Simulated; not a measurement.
# NbB6 at 3 levels of theory: results, times and hardware

NbB6 has 7 atoms, and is taken here with a charge of −1 and with spin multiplicity 1. A run at the PBE0-D4/def2-TZVPD level (262 basis functions) needed 15 s, on 4 threads of an Arm Neoverse V1. Every run below took under a minute.

Neighbour distances: Nb–B 1.99 to 2.13 Å, B–B 1.53 to 1.81 Å. Single points, computed with an electronic-structure code. Settings: def2-TZVPD (262 functions); no search from other starts; core potential. Each run used 4 threads of an Arm Neoverse V1.

| Method | Energy (hartree) | HOMO–LUMO gap (eV) | Wall time | Notes |
| --- | --- | --- | --- | --- |
| PBE-D4 | −205.71721 | – | 8.5 s | started from an earlier run |
| r²SCAN-D4 | −205.83492 | 0.36 | 16 s | started from an earlier run |
| PBE0-D4 | −205.67637 | 1.49 | 15 s |  |

No ratio to PBE-D4 is drawn for r²SCAN-D4 or PBE0-D4, because of different settings or a start from an earlier run.

The PBE0-D4 run was launched with `dft run in.yaml --threads 4 --pin off --events-out ev --progress --plain --max-ram 4787MiB`.

Times are wall-clock times, each measured once on a host shared with other jobs, which makes it rough. The times of the program are those of a development build of December 2026. Results belong to these settings; their convergence is not shown here.
